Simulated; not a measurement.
# How long does r²SCAN take for C5H6ClNS?

C5H6ClNS (SMILES NCc1sccc1Cl) has 14 atoms, and is taken here as neutral and with spin multiplicity 1. A run at the r²SCAN-D4/def2-SVP level (150 basis functions) needed 0.78 s, on 4 threads of an AMD EPYC 9R45 (Zen 5). Every run below took under ten seconds.

Neighbour distances include: C–Cl 1.72 Å, C–S 1.72 to 1.73 Å, C–N 1.45 Å, C–C 1.36 to 1.50 Å. Single points, computed with an electronic-structure code. Each one ran with 4 threads of an AMD EPYC 9R45 (Zen 5).

| Method | Basis | Energy (hartree) | Wall time | Notes |
| --- | --- | --- | --- | --- |
| r²SCAN-D4 | def2-SVP (150 functions) | −1106.62303 | 0.78 s | no search from other starts |
| HF | STO-3G (54 functions) | −1091.98412 | 0.12 s |  |

No ratio is drawn from the two times, since the runs differ in settings.

The r²SCAN-D4/def2-SVP run was launched with `dft run input.yaml --threads 4 --pin off --max-ram 7830MiB --events-out events.jsonl --progress --plain --runs-dir runs`.

Each time is the wall time of a single run on a host shared with other jobs, which makes it rough. The times of the program are those of a development build of December 2026. Unless noted, its times include a search for a lower state from other starts. Results belong to these settings; their convergence is not shown here.
